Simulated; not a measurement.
# The cost of calculations on CHAlB

CHAlB (SMILES [CH]=[B][Al]) has 4 atoms, and is taken here as neutral and with spin multiplicity 2. A run at the CCSD(T)/def2-TZVPP level (118 basis functions) needed 14 s, on 2 threads of an Arm Neoverse V2. Every run below took under a minute.

Neighbour distances: Al–B 1.96 Å, B–C 1.33 Å, C–H 1.06 Å. Single points, computed with an electronic-structure code. Settings: unrestricted. Each one ran with 2 threads of an Arm Neoverse V2.

| Method | Basis | Energy (hartree) | Wall time | Notes |
| --- | --- | --- | --- | --- |
| r²SCAN-D4 | def2-SVP (51 functions) | −305.61920 | 1.1 s | no search from other starts |
| HF | STO-3G (20 functions) | −301.15218 | 0.28 s |  |

No cost ratio is given, since the runs differ in settings. ⟨S²⟩ of the unrestricted determinant reaches 1.03, against 0.75 for a pure spin state.

Another geometry was used too. Neighbour distances: Al–B 1.95 Å, B–C 1.32 Å, C–H 1.07 Å. Single point, run with an electronic-structure code. Settings: def2-TZVPP (118 functions); unrestricted. CCSD(T) (7 frozen orbitals) took 14 s on 2 threads of an Arm Neoverse V2. Result: energy −305.23398 hartree, correlation energy −0.30803 hartree.

⟨S²⟩ of the unrestricted determinant reaches 1.35, against 0.75 for a pure spin state. The T1 diagnostic reaches 0.082, so coupled cluster is less dependable here than usual.

The CCSD(T)/def2-TZVPP run was launched with `dft run input.yaml --threads 2 --pin off --max-ram 4350MiB --events-out events.jsonl --progress --plain --runs-dir runs`.

Times are wall-clock times, each measured once on a shared host, where other jobs can slow it. The times of the program are those of a development build of December 2026. Unless noted, its times include a search for a lower state from other starts. The results hold for the settings shown, and need not be converged.
